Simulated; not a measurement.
# The cost of calculations on SiPHO

SiPHO has 4 atoms, and is taken here as neutral and with spin multiplicity 1. A run at the full CI/STO-3G level (24 basis functions) took 43 s, on 1 thread of an Intel Xeon at 2.5 GHz. Every run below took under five minutes.

Neighbour distances: Si–P 2.05 Å, Si–O 1.51 Å, P–H 1.44 Å. Single points, run with an electronic-structure code. Each run used 1 thread of an Intel Xeon at 2.5 GHz.

| Method | Basis | Energy (hartree) | Correlation energy (hartree) | HOMO–LUMO gap (eV) | Dipole (D) | Wall time | Notes |
| --- | --- | --- | --- | --- | --- | --- | --- |
| PBE | cc-pVDZ (55 functions) | −706.26518 | – | 3.13 | – | 3.3 s |  |
| r²SCAN | cc-pVDZ (55 functions) | −706.55452 | – | – | 1.74 | 7.5 s | also forces |
| HF | 6-31G (37 functions) | −704.89521 | – | 10.15 | – | 1.1 s |  |
| B3LYP | cc-pVDZ (55 functions) | −706.67402 | – | – | – | 4.3 s |  |
| r²SCAN0 | cc-pVDZ (55 functions) | −706.52550 | – | – | – | 6.5 s |  |
| r²SCANh | cc-pVDZ (55 functions) | −706.54255 | – | – | – | 6.5 s |  |
| B2PLYP | cc-pVDZ (55 functions) | −706.32435 | – | – | – | 7.5 s | 11 frozen orbitals |
| MP2 | cc-pVDZ (55 functions) | −705.48442 | −0.41402 | – | – | 3.5 s | no frozen orbitals |
| RPA@PBE | cc-pVDZ (55 functions) | −705.66385 | −0.63038 | – | – | 8.6 s | 11 frozen orbitals |
| CCSD(T) | cc-pVDZ (55 functions) | −705.50241 | −0.43201 | – | – | 11 s | 11 frozen orbitals; also forces |
| BCCD(T) | cc-pVDZ (55 functions) | −705.50282 | −0.43242 | – | – | 8.0 s | 11 frozen orbitals |
| CCSDT(Q) | cc-pVDZ (55 functions) | −705.50607 | −0.43566 | – | – | 69 s | 11 frozen orbitals |

No ratio to PBE/cc-pVDZ is drawn for the higher levels, because of different settings or possibly different loads on the hosts. CCSDT(Q)/cc-pVDZ lies 3.66 millihartree below CCSD(T)/cc-pVDZ. A busy host probably lengthened several of these runs.

Another geometry was used too. Neighbour distances: Si–P 2.07 Å, Si–O 1.51 Å, P–H 1.39 Å. The geometry need not be a minimum. Single points, computed with an electronic-structure code. Each one ran with 1 thread of an Intel Xeon at 2.5 GHz.

| Method | Basis | Energy (hartree) | HOMO–LUMO gap (eV) | Wall time | Notes |
| --- | --- | --- | --- | --- | --- |
| PBE | cc-pVDZ (55 functions) | −706.26224 | 2.91 | 3.5 s |  |
| full CI | STO-3G (24 functions) | −696.99862 | – | 43 s | 11 frozen orbitals; also forces |

No ratio is drawn from the two times, since the runs differ in settings. A busy host probably lengthened the run of PBE/cc-pVDZ.

The full CI/STO-3G run was launched with `dft run in.yaml --threads 1 --pin off --events-out ev --progress --plain --max-ram 2393MiB`.

Times are wall-clock times, each measured once on a shared host, where other jobs can slow it. The times of the program are those of a development build of December 2026. Unless noted, its times include a search for a lower state from other starts. Results belong to these settings; their convergence is not shown here.
